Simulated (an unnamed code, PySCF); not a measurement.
# Timings for C5H9FO: r²SCAN, CCSD(T) and more

C5H9FO (SMILES COC1CCC1F) has 16 atoms, and is taken here as neutral and with spin multiplicity 1. A run at the CCSD(T)/def2-SVP level (143 basis functions) needed 81 s in the unnamed code, on 2 threads of an Arm Neoverse V1.

Neighbour distances: C–F 1.38 Å, C–O 1.40 to 1.41 Å, C–C 1.53 to 1.56 Å, C–H 1.10 to 1.11 Å. Single points, computed with the unnamed code. Each one ran with 2 threads of an Arm Neoverse V1.

| Method | Basis | Energy (hartree) | Correlation energy (hartree) | Wall time | Notes |
| --- | --- | --- | --- | --- | --- |
| MP2 | def2-TZVPP (343 functions) | −370.30834 | −1.33049 | 19 s | 7 frozen orbitals |
| CCSD(T) | def2-SVP (143 functions) | −369.70632 | −1.15686 | 81 s | 7 frozen orbitals |

No ratio is drawn from the two times, since the runs differ in settings.

Another geometry was used too. Neighbour distances: C–F 1.37 Å, C–O 1.40 to 1.41 Å, C–C 1.53 to 1.55 Å, C–H 1.09 to 1.10 Å. NMR calculation, run with PySCF 2.14.0 (with in-house routines). Settings: pcSseg-1 (164 functions); density fitting; continuum solvent, benzene; B3LYP. Result: mean C shielding 123.8 ppm, mean H shielding 28.78 ppm, HOMO–LUMO gap 8.24 eV.

Another geometry was used too. Neighbour distances: C–F 1.37 Å, C–O 1.40 to 1.41 Å, C–C 1.53 to 1.54 Å, C–H 1.09 to 1.10 Å. Single point, computed with the unnamed code. Settings: def2-SVP (143 functions); no search from other starts. r²SCAN-D4 took 2.0 s on 4 threads of an Arm Neoverse V1. Result: energy −370.48999 hartree.

The CCSD(T)/def2-SVP run was launched with `dft run input.yaml --threads 2 --pin off --max-ram 5220MiB --events-out events.jsonl --progress --plain --runs-dir runs`.

Each time is the wall time of a single run on a shared host, where other jobs can slow it. The unnamed code was a development build of December 2026, and later builds may differ in speed. Unless noted, its times include a search for a lower state from other starts. The results hold for the settings shown, and need not be converged.
